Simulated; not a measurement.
# Timings for BaIrIn4: PBE and r²SCAN

The system is a crystal of composition BaIrIn4. A relaxation of cell and atoms at the r²SCAN level (12 atoms, 4×7×4 k mesh) needed 2.6 min, on 4 threads of an Intel Xeon Platinum 8375C (Ice Lake).

Starting cell: 12 atoms, space group Pmma, edges of 8.642, 4.396 and 7.906 Å, angles of 90°, 25.03 Å³ per atom. Relaxations of cell and atoms, run with an electronic-structure code. Settings: no spin polarisation.

| Method | Basis | k mesh | Relaxed volume (Å³/atom) | Gap (eV) | Wall time | Hardware | Notes |
| --- | --- | --- | --- | --- | --- | --- | --- |
| PBE | PAW, 420 eV | 6×8×6 | 26.22 | none | 21 min | 1 thread, Arm Neoverse V2 | also fields on a grid |
| r²SCAN | PAW (an earlier set), 500 eV | 4×7×4 | 25.64 | none | 2.6 min | 4 threads, Intel Xeon Platinum 8375C (Ice Lake) |  |

No cost ratio is given, since the runs differ in hardware and settings.

The r²SCAN run was launched with `dft run input.yaml --threads 4 --pin off --max-ram 10240MiB --backend cpu --events-out ev --progress --plain --runs-dir out`.

Each time is the wall time of a single run on a host shared with other jobs, which makes it rough. The program was a development build of December 2026, and later builds may differ in speed. The results hold for the settings shown, and need not be converged.
